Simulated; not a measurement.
# NaBNH2: results and run times by method

NaBNH2 has 5 atoms, and is taken here with a charge of −1 and with spin multiplicity 1. A run at the CCSD(T)/def2-TZVPPD level (143 basis functions) took 16 s, on 2 threads of an Arm Neoverse V1.

Neighbour distances: Na–N 2.22 Å, B–N 1.26 Å, Na–H 2.05 Å, B–H 1.18 Å. Single points, run with an electronic-structure code. Settings: def2-TZVPPD (143 functions). Hardware for each run: 2 threads of an Arm Neoverse V1.

| Method | Energy (hartree) | Correlation energy (hartree) | HOMO–LUMO gap (eV) | Wall time | Notes |
| --- | --- | --- | --- | --- | --- |
| PBE-D4 | −242.92689 | – | – | 1.5 s |  |
| r²SCAN-D4 | −243.06815 | – | – | 2.9 s |  |
| B3LYP-D4 | −243.18363 | – | – | 1.9 s |  |
| PBE0-D4 | −242.94095 | – | 3.63 | 1.7 s |  |
| ωB97M-V | −243.10244 | – | – | 7.0 s |  |
| CCSD(T) | −242.72551 | −0.55006 | – | 16 s | 3 frozen orbitals |

On like hardware and at like settings, r²SCAN-D4 took about 1.9 times as long as PBE-D4, ωB97M-V about 4.7 times and CCSD(T) about 11 times.

The CCSD(T) run was launched with `dft run in.yaml --threads 2 --pin off --events-out ev --progress --plain --max-ram 4352MiB`.

Each time is the wall time of a single run on a host shared with other jobs, which makes it rough. The times of the program are those of a development build of December 2026. Unless noted, its times include a search for a lower state from other starts. The results hold for the settings shown, and need not be converged.
